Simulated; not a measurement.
# CH8AlBGe at 8 levels of theory: results, times and hardware

CH8AlBGe (SMILES C[B]([AlH2])[GeH3]) has 12 atoms, and is taken here as neutral and with spin multiplicity 1. A run at the CCSD(T)/def2-TZVPP level (264 basis functions) took 2.7 min, on 4 threads of an Arm Neoverse V2. Every run below took under five minutes.

Neighbour distances include: B–Ge 2.08 Å, Al–B 2.12 Å, B–C 1.56 Å, Ge–H 1.54 to 1.55 Å. Single points, computed with an electronic-structure code. Each run used 4 threads of an Arm Neoverse V2.

| Method | Basis | Energy (hartree) | Correlation energy (hartree) | HOMO–LUMO gap (eV) | Dipole (D) | Wall time | Notes |
| --- | --- | --- | --- | --- | --- | --- | --- |
| PBE-D4 | def2-TZVPP (264 functions) | −2386.61269 | – | 2.63 | 1.62 | 2.6 s | also forces |
| r²SCAN-D4 | def2-TZVPP (264 functions) | −2387.09099 | – | 3.09 | 1.63 | 5.5 s | also forces |
| PBE0-D4 | def2-TZVPP (264 functions) | −2386.71101 | – | 4.62 | – | 3.4 s |  |
| ωB97M-V | def2-TZVPP (264 functions) | −2386.98010 | – | 8.62 | 1.62 | 13 s | also forces |
| ωB97X-V | def2-TZVPP (264 functions) | −2386.92785 | – | 9.02 | – | 9.0 s |  |
| B2PLYP | def2-TZVPP (264 functions) | −2386.61167 | – | – | – | 6.0 s | 16 frozen orbitals |
| MP2 | def2-QZVPP (513 functions) | −2385.43284 | −0.90872 | – | – | 26 s | 16 frozen orbitals |
| CCSD(T) | def2-TZVPP (264 functions) | −2385.17350 | −0.70147 | – | – | 2.7 min | 16 frozen orbitals |

On like hardware and at like settings, r²SCAN-D4/def2-TZVPP took about 2.1 times as long as PBE-D4/def2-TZVPP, and ωB97M-V/def2-TZVPP about 4.8 times. No ratio to PBE-D4/def2-TZVPP is drawn for the other higher levels, since the runs differ in settings.

The CCSD(T)/def2-TZVPP run was launched with `dft run in.yaml --threads 4 --pin off --events-out ev --progress --plain --max-ram 10444MiB`.

Each time is the wall time of a single run on a shared host, where other jobs can slow it. The program was a development build of December 2026, and later builds may differ in speed. Unless noted, its times include a search for a lower state from other starts. Results belong to these settings; their convergence is not shown here.
